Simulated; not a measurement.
BeTi16O32 at 2 levels of theory: results, times and hardware

The system is a supercell of composition BeTi16O32 with a charge of +2 per cell. A run at the HSE06 level (49 atoms, 1×1×1 shifted k mesh) took 18 s, on one NVIDIA H100 GPU and 4 threads of an AMD EPYC 7R13 (Zen 3). Every run below took under a minute.

Cell: 49 atoms, edges of 9.183, 9.183 and 5.878 Å, angles of 90°, 10.12 Å³ per atom. Single points with forces, populations and analysis of states, run with an electronic-structure code. Settings: a 1×1×1 shifted k mesh; no spin polarisation; symmetry off. Each run used one NVIDIA H100 GPU and 4 threads of an AMD EPYC 7R13 (Zen 3).

Method  Basis        Gap (eV)  Largest force (eV/Å)  Wall time
r²SCAN  PAW, 500 eV  2.82      0.117                 4.3 s
HSE06   PAW, 420 eV  4.03      0.233                 18 s

No cost ratio is given, since the runs differ in settings.

The HSE06 run was launched with:
    dft run in.yaml --threads 4 --pin off --max-ram 42750MiB --runs-dir r --events-out ev --progress --plain --backend cuda --devices 0, --max-vram 37GiB

Each time is the wall time of a single run on a shared host, where other jobs can slow it. Other jobs may have used the GPU too. The program was a development build of December 2026, and later builds may differ in speed. Gaps lie between the cell's highest filled and lowest empty level on the k mesh. The 1×1×1 mesh is coarse, and a denser one would cost more. Results belong to these settings; their convergence is not shown here.
